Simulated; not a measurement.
# What PBE and RPA@PBE cost for C4H7CuN2S

C4H7CuN2S has 15 atoms, and is taken here as neutral and with spin multiplicity 1. A run at the RPA@PBE/def2-TZVP level (310 basis functions) finished in 13 s, on 4 threads of an Arm Neoverse V2, building on an earlier run. Every run below took under a minute.

Neighbour distances include: Cu–S 2.12 Å, Cu–N 1.88 Å, C–S 1.84 Å, N–N 1.35 Å. Single points, computed with an electronic-structure code. Settings: no search from other starts. Hardware for each run: 4 threads of an Arm Neoverse V2.

| Method | Basis | Energy (hartree) | Correlation energy (hartree) | HOMO–LUMO gap (eV) | Dipole (D) | Wall time | Notes |
| --- | --- | --- | --- | --- | --- | --- | --- |
| PBE-D4 | def2-TZVP (310 functions) | −2304.28781 | – | 1.94 | 7.85 | 5.5 s | started from an earlier run; also forces |
| r²SCAN-D4 | def2-TZVP (310 functions) | −2304.82563 | – | 2.21 | – | 9.0 s | started from an earlier run |
| HF | STO-3G (64 functions) | −2274.58810 | – | 6.49 | – | 0.75 s |  |
| HSE06-D4 | def2-TZVP (310 functions) | −2304.29734 | – | 3.03 | – | 8.0 s | started from an earlier run |
| LC-ωPBE | def2-TZVP (310 functions) | −2304.50270 | – | 8.52 | – | 5.5 s | started from an earlier run |
| PBE0-D4 | def2-TZVP (310 functions) | −2304.32281 | – | 3.80 | – | 9.0 s | started from an earlier run |
| B2PLYP | def2-TZVP (310 functions) | −2304.34933 | – | – | – | 13 s | 20 frozen orbitals; started from an earlier run |
| MP2 | def2-TZVP (310 functions) | −2302.70265 | −1.68160 | – | – | 8.5 s | 20 frozen orbitals; started from an earlier run |
| RPA@PBE | def2-TZVP (310 functions) | −2303.38645 | −2.48600 | – | – | 13 s | 20 frozen orbitals; started from an earlier run |

No ratio to PBE-D4/def2-TZVP is drawn for the higher levels, since the runs differ in settings.

The RPA@PBE/def2-TZVP run was launched with `dft run in.yaml --threads 4 --pin off --events-out ev --progress --plain --max-ram 4787MiB`.

Each time is the wall time of a single run on a host shared with other jobs, which makes it rough. The program was a development build of December 2026, and later builds may differ in speed. The results hold for the settings shown, and need not be converged.
